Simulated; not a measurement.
CHPSnTe at 2 levels of theory: results, times and hardware

CHPSnTe (SMILES [P]1=[C]2[Te][SnH]12) has 5 atoms, and is taken here as neutral and with spin multiplicity 1. A run at the r²SCAN-D4/def2-SVP level (89 basis functions) finished in 2.9 s, on 1 thread of an Arm Neoverse V2.

Neighbour distances include: Sn–Te 2.84 Å, Sn–P 2.82 Å, C–Te 2.00 Å, Sn–C 2.48 Å. Single points, run with an electronic-structure code. Each run used 1 thread of an Arm Neoverse V2.

Method     Basis                    Energy (hartree)  Wall time  Notes
r²SCAN-D4  def2-SVP (89 functions)  −862.34821        2.9 s      no search from other starts; core potential
HF         STO-3G (69 functions)    −12885.26864      1.6 s

No cost ratio is given, since the runs differ in settings.

The r²SCAN-D4/def2-SVP run was launched with:
    dft run input.yaml --threads 1 --pin off --max-ram 2610MiB --events-out events.jsonl --progress --plain --runs-dir runs

Each time is the wall time of a single run on a host shared with other jobs, which makes it rough. The times of the program are those of a development build of December 2026. Unless noted, its times include a search for a lower state from other starts. Results belong to these settings; their convergence is not shown here.
